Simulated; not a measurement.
# How long does PBE0 take for Al7F6?

Al7F6 has 13 atoms, and is taken here with a charge of −1 and with spin multiplicity 3, which need not be its ground state. A run at the PBE0-D4/def2-SVP level (210 basis functions) took 40 s, on 4 threads of an Arm Neoverse V2. Every run below took under five minutes.

Neighbour distances: Al–Al 2.73 to 2.92 Å, Al–F 1.81 to 2.05 Å. Single points, run with an electronic-structure code. Settings: def2-SVP (210 functions); unrestricted; no search from other starts. Each one ran with 4 threads of an Arm Neoverse V2.
- PBE-D4 (started from an earlier run): 28 s; energy −2294.12309 hartree
- B97M-V (started from an earlier run): 2.5 min; energy −2294.95525 hartree
- PBE0-D4: 40 s; energy −2294.25606 hartree

No ratio to PBE-D4 is drawn for B97M-V or PBE0-D4, because of different settings or a start from an earlier run. The highest filled level lies above zero in at least one run, where the extra charge is then held only by the finite basis.

The PBE0-D4 run was launched with `dft run in.yaml --threads 4 --pin off --events-out ev --progress --plain --max-ram 6963MiB`.

Times are wall-clock times, each measured once on a shared host, where other jobs can slow it. The program was a development build of December 2026, and later builds may differ in speed. Results belong to these settings; their convergence is not shown here.
